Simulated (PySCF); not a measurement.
# C2H2N: results and run times by method

C2H2N has 5 atoms, and is taken here with a charge of +1 and with spin multiplicity 3, which need not be its ground state. A run at the PBE0-D3(BJ)/def2-TZVP level (105 basis functions) finished in 2.2 s in PySCF, on 1 thread of an Arm Neoverse V1. Every run below took under ten seconds.

Neighbour distances: C–N 1.18 Å, C–C 1.31 Å, N–H 1.02 Å, C–H 1.09 Å. Single points, computed with PySCF 2.14.0 (with in-house routines). Settings: def2-TZVP (105 functions); unrestricted; density fitting. Each run used 1 thread of an Arm Neoverse V1.

| Method | Energy (hartree) | Wall time |
| --- | --- | --- |
| LDA | −130.59529 | 2.7 s |
| PBE0-D3(BJ) | −131.60596 | 2.2 s |
| ωB97X-D3(BJ) | −131.80042 | 2.7 s |

No ratio to LDA is drawn for PBE0-D3(BJ) or ωB97X-D3(BJ), because of a very short run.

Each time is the wall time of a single run on a host shared with other jobs, which makes it rough. Results belong to these settings; their convergence is not shown here.
